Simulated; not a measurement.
# How long does r²SCAN take for Ru16?

The system is a slab of composition Ru16. A run at the r²SCAN level (16 atoms, 6×6×1 k mesh) needed 6.1 s, on one NVIDIA H100 GPU and 2 threads of an AMD EPYC 7R13 (Zen 3). Every run below took under ten minutes.

Cell: 16 atoms, edges of 5.400, 5.400 and 22.915 Å, angles of 90°, 90° and 60°. Single points with forces, computed with an electronic-structure code. Settings: a 6×6×1 k mesh; no spin polarisation. Each run used one NVIDIA H100 GPU and 2 threads of an AMD EPYC 7R13 (Zen 3).

| Method | Basis | Gap (eV) | Largest force (eV/Å) | Wall time |
| --- | --- | --- | --- | --- |
| PBE | PAW, 420 eV | none | 0.659 | 5.9 s |
| revPBE-D3(BJ) | PAW, 420 eV | none | 0.606 | 6.0 s |
| r²SCAN | PAW, 500 eV | none | 0.737 | 6.1 s |

No ratio to PBE is drawn for r²SCAN, since the runs differ in settings. The forces show that the atoms are well away from equilibrium.

Another structure of this composition, at the start: 16 atoms, edges of 2.704, 4.262 and 32.170 Å, angles of 90°. Relaxation of the atoms, run with an electronic-structure code. Settings: plane waves to 500 eV with PAW; a 16×10×1 k mesh; no spin polarisation. r²SCAN took 6.9 min on 4 threads of an AMD EPYC 9R14 (Zen 4). Result: no gap.

The r²SCAN (relaxation) run was launched with `dft run input.yaml --threads 4 --pin off --max-ram 10240MiB --backend cpu --events-out ev --progress --plain --runs-dir out`.

Each time is the wall time of a single run on a shared host, where other jobs can slow it. Other jobs may have used the GPU too. The program was a development build of December 2026, and later builds may differ in speed. Results belong to these settings; their convergence is not shown here.
